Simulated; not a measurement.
What PBE and HSE06 cost for Zn24H2O25

The system is a slab of composition Zn24H2O25. A run at the HSE06-D3(BJ) level (51 atoms, 1×1×1 k mesh) needed 58 s, on 8 threads of an Intel Xeon 6975P-C (Granite Rapids).

Cell: 51 atoms, edges of 9.750, 10.414 and 19.253 Å, angles of 90°. Single points, run with an electronic-structure code. Settings: a 1×1×1 k mesh; no spin polarisation. Each one ran with 8 threads of an Intel Xeon 6975P-C (Granite Rapids).

Method        Basis        Gap (eV)  Largest force (eV/Å)  Wall time  Notes
PBE-D3(BJ)    PAW, 420 eV  0.89      1.598                 3.9 s      also forces
r²SCAN+rVV10  PAW, 500 eV  1.18      1.932                 1.7 min    also forces
HSE06-D3(BJ)  PAW, 420 eV  2.34      –                     58 s

No ratio to PBE-D3(BJ) is drawn for r²SCAN+rVV10 or HSE06-D3(BJ), since the runs differ in settings. From PBE-D3(BJ) to HSE06-D3(BJ) the gap goes from 0.89 to 2.34 eV. The forces show that the atoms are well away from equilibrium.

The HSE06-D3(BJ) run was launched with:
    dft run input.yaml --threads 8 --pin off --max-ram 15360MiB --backend cpu --events-out ev --progress --plain --runs-dir out

Times are wall-clock times, each measured once on a shared host, where other jobs can slow it. The times of the program are those of a development build of December 2026. Gaps lie between the cell's highest filled and lowest empty level on the k mesh. The results hold for the settings shown, and need not be converged.
